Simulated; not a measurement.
# The cost of calculations on Ba7

The system is a slab of composition Ba7. A run at the r²SCAN level (7 atoms, 11×11×1 k mesh) needed 85 s, on 4 threads of an Arm Neoverse V1.

Starting cell: 7 atoms, edges of 5.020, 4.347 and 41.298 Å, angles of 90°, 90° and 54.7°. Relaxations of the atoms, run with an electronic-structure code. Settings: plane waves to 420 eV with PAW (an earlier set); a 12×12×1 k mesh; no spin polarisation. Hardware for each run: 4 threads of an Arm Neoverse V1.

| Method | Gap (eV) | Wall time |
| --- | --- | --- |
| PBE | none | 1.8 min |
| PBEsol | none | 2.8 min |

No cost ratio is given, because of possibly different numbers of steps.

Another structure of this composition: 7 atoms, edges of 5.063, 4.385 and 41.480 Å, angles of 90°, 90° and 54.7°. Single point with forces, run with an electronic-structure code. Settings: plane waves to 500 eV with PAW (an earlier set); an 11×11×1 k mesh; no spin polarisation. r²SCAN took 85 s on 4 threads of an Arm Neoverse V1. Result: no gap, largest force 0.078 eV/Å.

The r²SCAN run was launched with `dft run input.yaml --threads 4 --pin off --max-ram 10240MiB --backend cpu --events-out ev --progress --plain --runs-dir out`.

Times are wall-clock times, each measured once on a shared host, where other jobs can slow it. The times of the program are those of a development build of December 2026. The results hold for the settings shown, and need not be converged.
